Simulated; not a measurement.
# The cost of calculations on CH5BFGe

CH5BFGe (SMILES C[BH2]->[Ge][F]) has 9 atoms, and is taken here as neutral and with spin multiplicity 2. A run at the r²SCAN-D4/def2-SVP level (99 basis functions) took 1.6 s, on 2 threads of an Intel Xeon 6975P-C (Granite Rapids).

Neighbour distances include: Ge–F 1.82 Å, B–Ge 2.22 Å, B–C 1.62 Å, C–H 1.09 Å. Single points, computed with an electronic-structure code. Settings: unrestricted. Each one ran with 2 threads of an Intel Xeon 6975P-C (Granite Rapids).

| Method | Basis | Energy (hartree) | Wall time | Notes |
| --- | --- | --- | --- | --- |
| r²SCAN-D4 | def2-SVP (99 functions) | −2242.30772 | 1.6 s | no search from other starts |
| HF | STO-3G (38 functions) | −2214.41114 | 0.34 s |  |

No cost ratio is given, since the runs differ in settings.

The r²SCAN-D4/def2-SVP run was launched with `dft run input.yaml --threads 2 --pin off --max-ram 4350MiB --events-out events.jsonl --progress --plain --runs-dir runs`.

Each time is the wall time of a single run on a host shared with other jobs, which makes it rough. The program was a development build of December 2026, and later builds may differ in speed. Unless noted, its times include a search for a lower state from other starts. The results hold for the settings shown, and need not be converged.
